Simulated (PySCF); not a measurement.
# C6H6BrNO at 2 levels of theory: results, times and hardware

C6H6BrNO (SMILES CC(=O)c1cc[nH]c1Br) has 15 atoms, and is taken here as neutral and with spin multiplicity 1. A run at the B3LYP/def2-SVP level (174 basis functions) needed 14 s in PySCF, on 1 thread of an Arm Neoverse V2. Every run below took under a minute.

Neighbour distances include: C–Br 1.87 Å, C–O 1.21 Å, C–N 1.35 to 1.36 Å, C–C 1.36 to 1.51 Å. NMR calculation, computed with PySCF 2.14.0 (with in-house routines). Settings: pcSseg-1 (207 functions); density fitting; continuum solvent, chloroform. WP04 took 37 s on 1 thread of an Arm Neoverse V2. Result: mean C shielding 53.4 ppm, mean H shielding 27.08 ppm, HOMO–LUMO gap 4.49 eV.

The geometry is the same as above. Single point, computed with PySCF 2.14.0 (with in-house routines). Settings: def2-SVP (174 functions); density fitting; continuum solvent, chloroform. B3LYP took 14 s on 1 thread of an Arm Neoverse V2. Result: energy −2935.82954 hartree, HOMO–LUMO gap 5.18 eV, dipole 5.43 D.

Times are wall-clock times, each measured once on a host shared with other jobs, which makes it rough. Results belong to these settings; their convergence is not shown here.
